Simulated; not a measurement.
# BSiF2 at 4 levels of theory: results, times and hardware

BSiF2 (SMILES FB=[Si]F) has 4 atoms, and is taken here as neutral and with spin multiplicity 2. A run at the MP2/def2-TZVPP level (135 basis functions) finished in 19 s, on 1 thread of an Intel Xeon at 2.5 GHz (Skylake/Cascade Lake). Every run below took under a minute.

Neighbour distances: Si–F 1.64 Å, B–Si 2.00 Å, B–F 1.28 Å. Single points, computed with an electronic-structure code. Settings: unrestricted. Hardware for each run: 1 thread of an Intel Xeon at 2.5 GHz (Skylake/Cascade Lake).

| Method | Basis | Energy (hartree) | Correlation energy (hartree) | Dipole (D) | Wall time | Notes |
| --- | --- | --- | --- | --- | --- | --- |
| PBE0 | def2-TZVPD (160 functions) | −513.78805 | – | 1.83 | 22 s | also forces |
| MP2 | def2-TZVPP (135 functions) | −513.27380 | −0.66278 | – | 19 s | 8 frozen orbitals |
| CCSD(T) | def2-SVP (60 functions) | −512.76098 | −0.54535 | – | 12 s | 8 frozen orbitals |

No ratio to PBE0/def2-TZVPD is drawn for MP2/def2-TZVPP or CCSD(T)/def2-SVP, since the runs differ in settings.

Another geometry was used too. Neighbour distances: Si–F 1.64 Å, B–Si 1.82 Å, B–F 1.32 Å. Single point, run with an electronic-structure code. Settings: def2-SVP (60 functions); unrestricted; no search from other starts. r²SCAN-D4 took 5.1 s on 1 thread of an Intel Xeon at 2.5 GHz (Skylake/Cascade Lake). Result: energy −513.60917 hartree.

The MP2/def2-TZVPP run was launched with `dft run input.yaml --threads 1 --pin off --max-ram 2610MiB --events-out events.jsonl --progress --plain --runs-dir runs`.

Times are wall-clock times, each measured once on a host shared with other jobs, which makes it rough. The times of the program are those of a development build of December 2026. Unless noted, its times include a search for a lower state from other starts. Results belong to these settings; their convergence is not shown here.
